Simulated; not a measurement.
# The cost of calculations on LaOBr

The system is a crystal of composition LaOBr. A relaxation of cell and atoms at the r²SCAN level (6 atoms, 6×6×4 k mesh) finished in 2.5 min, on 1 thread of an Arm Neoverse N1. Every run below took under five minutes.

Starting cell: 6 atoms, space group P4/nmm, edges of 4.141, 4.141 and 7.590 Å, angles of 90°, 21.69 Å³ per atom. Relaxations of cell and atoms, computed with an electronic-structure code. Settings: a 6×6×4 k mesh; no spin polarisation.

| Method | Basis | Relaxed volume (Å³/atom) | Gap (eV) | Wall time | Hardware |
| --- | --- | --- | --- | --- | --- |
| PBE | PAW, 420 eV | 24.18 | 3.89 | 2.2 min | 1 thread, Arm Neoverse V2 |
| r²SCAN | PAW, 500 eV | 21.81 | 4.29 | 2.5 min | 1 thread, Arm Neoverse N1 |

No ratio is drawn from the two times, since the runs differ in hardware and settings.

The r²SCAN run was launched with `dft run input.yaml --threads 1 --pin off --max-ram 2560MiB --backend cpu --events-out ev --progress --plain --runs-dir out`.

Times are wall-clock times, each measured once on a shared host, where other jobs can slow it. The times of the program are those of a development build of December 2026. Gaps are read on the k mesh, which can miss the band edges. Results belong to these settings; their convergence is not shown here.
